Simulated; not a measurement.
# How long does CCSD(T) take for Pb2O2?

Pb2O2 has 4 atoms, and is taken here as neutral and with spin multiplicity 1. A run at the CCSD(T)/def2-TZVPP level (162 basis functions) needed 33 s, on 4 threads of an Arm Neoverse V1, building on an earlier run.

Neighbour distances: Pb–Pb 3.01 Å, Pb–O 2.33 Å, O–O 1.46 Å. Single points, computed with an electronic-structure code. Settings: no search from other starts; core potential; started from an earlier run. Each one ran with 4 threads of an Arm Neoverse V1.

| Method | Basis | Energy (hartree) | Correlation energy (hartree) | HOMO–LUMO gap (eV) | Dipole (D) | Wall time | Notes |
| --- | --- | --- | --- | --- | --- | --- | --- |
| PBE-D4 | def2-TZVP (162 functions) | −536.15927 | – | 1.02 | 3.26 | 1.8 s | also forces |
| r²SCAN-D4 | def2-TZVP (162 functions) | −536.33724 | – | 1.30 | – | 3.7 s |  |
| HF | def2-TZVP (162 functions) | −533.36695 | – | 6.34 | – | 1.3 s |  |
| LC-ωPBE | def2-TZVP (162 functions) | −536.15876 | – | 6.35 | – | 2.4 s |  |
| PBE0-D4 | def2-TZVP (162 functions) | −536.06167 | – | 2.43 | – | 2.3 s |  |
| CCSD(T) | def2-TZVPP (162 functions) | −534.63163 | −1.26468 | – | – | 33 s | 10 frozen orbitals |

No ratio to PBE-D4/def2-TZVP is drawn for the higher levels, since the runs differ in settings.

The CCSD(T)/def2-TZVPP run was launched with `dft run in.yaml --threads 4 --pin off --events-out ev --progress --plain --max-ram 4787MiB`.

Times are wall-clock times, each measured once on a host shared with other jobs, which makes it rough. The program was a development build of December 2026, and later builds may differ in speed. Results belong to these settings; their convergence is not shown here.
